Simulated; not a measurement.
# What PBE and CCSD(T) cost for BeAlH2

BeAlH2 has 4 atoms, and is taken here with a charge of +1 and with spin multiplicity 3, which need not be its ground state. A run at the CCSD(T)/def2-QZVPP level (166 basis functions) finished in 13 s, on 4 threads of an Arm Neoverse V1. Every run below took under a minute.

Neighbour distances: Be–Al 2.32 Å, Al–H 1.60 Å, Be–H 1.34 Å. Single points, computed with an electronic-structure code. Settings: def2-QZVPP (166 functions); unrestricted.

| Method | Energy (hartree) | Correlation energy (hartree) | Wall time | Hardware | Notes |
| --- | --- | --- | --- | --- | --- |
| BLYP | −257.96105 | – | 12 s | 1 thread, Arm Neoverse V1 |  |
| PBE | −257.78485 | – | 11 s | 1 thread, Arm Neoverse V1 |  |
| B97M-V | −257.91852 | – | 29 s | 1 thread, Arm Neoverse V1 |  |
| r²SCAN | −257.91790 | – | 18 s | 1 thread, Arm Neoverse V1 |  |
| HF | −257.34771 | – | 7.0 s | 1 thread, Arm Neoverse V1 |  |
| B3LYP | −257.98932 | – | 5.5 s | 1 thread, Arm Neoverse V1 |  |
| PBE0 | −257.81064 | – | 5.0 s | 1 thread, Arm Neoverse V1 |  |
| ωB97M-V | −257.91055 | – | 30 s | 1 thread, Arm Neoverse V1 |  |
| B2PLYP | −257.81534 | – | 8.5 s | 1 thread, Arm Neoverse V1 | 6 frozen orbitals |
| CCSD(T) | −257.45407 | −0.10636 | 13 s | 4 threads, Arm Neoverse V1 | 6 frozen orbitals |

No ratio to PBE is drawn for the higher levels, because of different hardware or searches for a lower state.

The CCSD(T) run was launched with `dft run in.yaml --threads 4 --pin off --events-out ev --progress --plain --max-ram 9574MiB`.

Times are wall-clock times, each measured once on a shared host, where other jobs can slow it. The program was a development build of December 2026, and later builds may differ in speed. Unless noted, its times include a search for a lower state from other starts. The results hold for the settings shown, and need not be converged.
